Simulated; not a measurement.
What LDA and CCSD(T) cost for Si2NH6OCl

Si2NH6OCl (SMILES N[Si](O)([SiH3])Cl) has 11 atoms, and is taken here as neutral and with spin multiplicity 1. A run at the CCSD(T)/def2-TZVPP level (272 basis functions) finished in 3.8 min, on 4 threads of an Arm Neoverse V1.

Neighbour distances include: Si–Cl 2.07 Å, Si–Si 2.34 Å, Si–O 1.64 Å, Si–N 1.70 Å. Single points, computed with an electronic-structure code. Hardware for each run: 4 threads of an Arm Neoverse V1.

Method     Basis                       Energy (hartree)  Correlation energy (hartree)  HOMO–LUMO gap (eV)  Dipole (D)  Wall time  Notes
LDA        def2-TZVPP (272 functions)  −1168.17934       –                             5.70                –           1.6 s
revPBE-D4  def2-TZVPP (272 functions)  −1172.77616       –                             5.77                –           2.7 s
B97M-V     def2-TZVPP (272 functions)  −1172.70507       –                             6.26                –           12 s
r²SCAN-D4  def2-TZVPP (272 functions)  −1172.85639       –                             6.33                1.32        6.5 s      also forces
BHLYP-D4   def2-TZVPP (272 functions)  −1172.94950       –                             10.08               –           4.7 s
HSE06-D4   def2-TZVPP (272 functions)  −1172.44317       –                             7.18                –           4.8 s
PBE0-D4    def2-TZVPP (272 functions)  −1172.47104       –                             7.96                –           4.9 s
B2PLYP     def2-TZVPP (272 functions)  −1172.53892       –                             –                   –           7.5 s      17 frozen orbitals
MP2        def2-QZVPP (504 functions)  −1171.41062       −0.96280                      –                   –           34 s       17 frozen orbitals
RPA@PBE    def2-TZVPP (272 functions)  −1171.81979       −1.47718                      –                   –           6.5 s      17 frozen orbitals
CCSD(T)    def2-TZVPP (272 functions)  −1171.38787       −0.97768                      –                   –           3.8 min    17 frozen orbitals

At the same numerical settings on the same kind of machine, B2PLYP/def2-TZVPP took about 4.8 times as long as LDA/def2-TZVPP, RPA@PBE/def2-TZVPP about 4.2 times and CCSD(T)/def2-TZVPP about 150 times. No ratio to LDA/def2-TZVPP is drawn for r²SCAN-D4/def2-TZVPP or MP2/def2-QZVPP, since the runs differ in settings.

The CCSD(T)/def2-TZVPP run was launched with:
    dft run in.yaml --threads 4 --pin off --events-out ev --progress --plain --max-ram 10444MiB

Each time is the wall time of a single run on a host shared with other jobs, which makes it rough. The program was a development build of December 2026, and later builds may differ in speed. Unless noted, its times include a search for a lower state from other starts. The results hold for the settings shown, and need not be converged.
